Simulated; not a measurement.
# How long does CCSD(T) take for C2OSe?

C2OSe (SMILES O=C=C=[Se]) has 4 atoms, and is taken here as neutral and with spin multiplicity 1. A run at the CCSD(T)/def2-TZVPP level (141 basis functions) finished in 1.9 min, on 1 thread of an Arm Neoverse V2. Every run below took under five minutes.

Neighbour distances: C–Se 1.75 Å, C–O 1.19 Å, C–C 1.32 Å. Single points, computed with an electronic-structure code. Each run used 1 thread of an Arm Neoverse V2.
- PBE0 (def2-TZVPD, 171 functions; also forces): 13 s; energy −2552.48795 hartree, HOMO–LUMO gap 1.52 eV, dipole 1.45 D
- CCSD(T) (def2-TZVPP, 141 functions; 12 frozen orbitals): 1.9 min; energy −2551.21667 hartree, correlation energy −0.83524 hartree

No cost ratio is given, since the runs differ in settings.

Another geometry was used too. Neighbour distances: C–Se 1.72 Å, C–O 1.17 Å, C–C 1.27 Å. Single point, computed with an electronic-structure code. Settings: def2-SVP (74 functions); no search from other starts. r²SCAN-D4 took 12 s on 1 thread of an Arm Neoverse V2. Result: energy −2552.39368 hartree.

The CCSD(T)/def2-TZVPP run was launched with `dft run input.yaml --threads 1 --pin off --max-ram 2610MiB --events-out events.jsonl --progress --plain --runs-dir runs`.

Each time is the wall time of a single run on a host shared with other jobs, which makes it rough. The program was a development build of December 2026, and later builds may differ in speed. Unless noted, its times include a search for a lower state from other starts. Results belong to these settings; their convergence is not shown here.
